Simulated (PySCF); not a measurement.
# Timings for C4H12N: BLYP, HSE06 and more

C4H12N (SMILES CCCC[NH3+]) has 17 atoms, and is taken here with a charge of +1 and with spin multiplicity 1. A run at the HSE06/def2-TZVP level (227 basis functions) needed 23 s in PySCF, on 1 thread of an Intel Xeon Platinum 8581C (Emerald Rapids). Every run below took under a minute.

Neighbour distances: C–N 1.51 Å, C–C 1.51 to 1.53 Å, N–H 1.03 Å, C–H 1.10 to 1.11 Å. Single points, run with PySCF 2.14.0 (with in-house routines). Settings: def2-TZVP (227 functions); density fitting. Each one ran with 1 thread of an Intel Xeon Platinum 8581C (Emerald Rapids).

| Method | Energy (hartree) | HOMO–LUMO gap (eV) | Wall time |
| --- | --- | --- | --- |
| BLYP-D3(BJ) | −214.14042 | 6.02 | 18 s |
| r²SCAN-D3(BJ) | −214.10939 | 7.21 | 29 s |
| HSE06 | −213.99811 | 7.67 | 23 s |
| PBE0-D3(BJ) | −213.99094 | 8.44 | 11 s |

With matching settings and hardware, PBE0-D3(BJ) took about 0.62 times as long as BLYP-D3(BJ). A ratio under one can come from fewer iterations or a quieter host. No ratio to BLYP-D3(BJ) is drawn for r²SCAN-D3(BJ), since the runs differ in settings.

Times are wall-clock times, each measured once on a host shared with other jobs, which makes it rough. Results belong to these settings; their convergence is not shown here.
